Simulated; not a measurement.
# C6H8OSi at 3 levels of theory: results, times and hardware

C6H8OSi (SMILES C=Cc1cc([SiH3])co1) has 16 atoms, and is taken here as neutral and with spin multiplicity 1. A run at the CCSD(T)/def2-SVP level (156 basis functions) took 24 s, on 2 threads of an Intel Xeon 6975P-C (Granite Rapids). Every run below took under a minute.

Neighbour distances include: Si–C 1.86 Å, C–O 1.35 to 1.37 Å, C–C 1.34 to 1.45 Å, Si–H 1.49 Å. Single points, computed with an electronic-structure code. Each run used 2 threads of an Intel Xeon 6975P-C (Granite Rapids).
- MP2 (def2-TZVPP, 371 functions; 12 frozen orbitals): 16 s; energy −597.04877 hartree, correlation energy −1.30661 hartree
- CCSD(T) (def2-SVP, 156 functions; 12 frozen orbitals): 24 s; energy −596.46858 hartree, correlation energy −1.17232 hartree

No cost ratio is given, since the runs differ in settings.

Another geometry was used too. Neighbour distances include: Si–C 1.87 Å, C–O 1.34 to 1.36 Å, C–C 1.33 to 1.44 Å, Si–H 1.46 to 1.47 Å. Single point, run with an electronic-structure code. Settings: def2-SVP (156 functions); no search from other starts. r²SCAN-D4 took 1.9 s on 2 threads of an Intel Xeon 6975P-C (Granite Rapids). Result: energy −597.60225 hartree, HOMO–LUMO gap 3.70 eV.

The CCSD(T)/def2-SVP run was launched with `dft run input.yaml --threads 2 --pin off --max-ram 5220MiB --events-out events.jsonl --progress --plain --runs-dir runs`.

Times are wall-clock times, each measured once on a shared host, where other jobs can slow it. The program was a development build of December 2026, and later builds may differ in speed. Unless noted, its times include a search for a lower state from other starts. Results belong to these settings; their convergence is not shown here.
